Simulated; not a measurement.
# How long does PBE0 take for C4HCoO4?

C4HCoO4 has 10 atoms, and is taken here with a charge of −1 and with spin multiplicity 2. A run at the PBE0-D4/def2-TZVPD level (365 basis functions) finished in 39 s, on 4 threads of an Arm Neoverse V2. Every run below took under a minute.

Neighbour distances: Co–C 1.78 to 1.79 Å, C–O 1.15 Å, Co–H 1.47 Å. Single points, computed with an electronic-structure code. Settings: def2-TZVPD (365 functions); unrestricted; no search from other starts. Each one ran with 4 threads of an Arm Neoverse V2.

| Method | Energy (hartree) | Wall time | Notes |
| --- | --- | --- | --- |
| PBE-D4 | −1836.31545 | 19 s | started from an earlier run |
| r²SCAN-D4 | −1836.76572 | 34 s | started from an earlier run |
| PBE0-D4 | −1836.21694 | 39 s |  |

No ratio to PBE-D4 is drawn for r²SCAN-D4 or PBE0-D4, because of different settings or a start from an earlier run. The highest filled level lies above zero in at least one run, where the extra charge is then held only by the finite basis.

The PBE0-D4 run was launched with `dft run in.yaml --threads 4 --pin off --events-out ev --progress --plain --max-ram 8704MiB`.

Each time is the wall time of a single run on a host shared with other jobs, which makes it rough. The times of the program are those of a development build of December 2026. The results hold for the settings shown, and need not be converged.
